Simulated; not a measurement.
BSi2H6OCl at 2 levels of theory: results, times and hardware

BSi2H6OCl has 11 atoms, and is taken here as neutral and with spin multiplicity 1. A run at the r²SCAN-D4/def2-SVP level (112 basis functions) took 2.3 s, on 2 threads of an Intel Xeon Platinum 8488C (Sapphire Rapids). Every run below took under ten seconds.

Neighbour distances include: Si–Cl 2.11 Å, B–Cl 1.98 Å, Si–O 1.57 to 1.76 Å, B–Si 2.00 Å. No bond of normal length joins BSi2H4OCl, H and H, which come within 0.78 Å. Single points, run with an electronic-structure code. Each one ran with 2 threads of an Intel Xeon Platinum 8488C (Sapphire Rapids).

Method     Basis                     Energy (hartree)  HOMO–LUMO gap (eV)  Wall time  Notes
r²SCAN-D4  def2-SVP (112 functions)  −1142.31936       2.24                2.3 s      no search from other starts
HF         STO-3G (43 functions)     −1127.46997       –                   0.34 s

No cost ratio is given, since the runs differ in settings.

The r²SCAN-D4/def2-SVP run was launched with:
    dft run input.yaml --threads 2 --pin off --max-ram 4350MiB --events-out events.jsonl --progress --plain --runs-dir runs

Each time is the wall time of a single run on a shared host, where other jobs can slow it. The program was a development build of December 2026, and later builds may differ in speed. Unless noted, its times include a search for a lower state from other starts. Results belong to these settings; their convergence is not shown here.
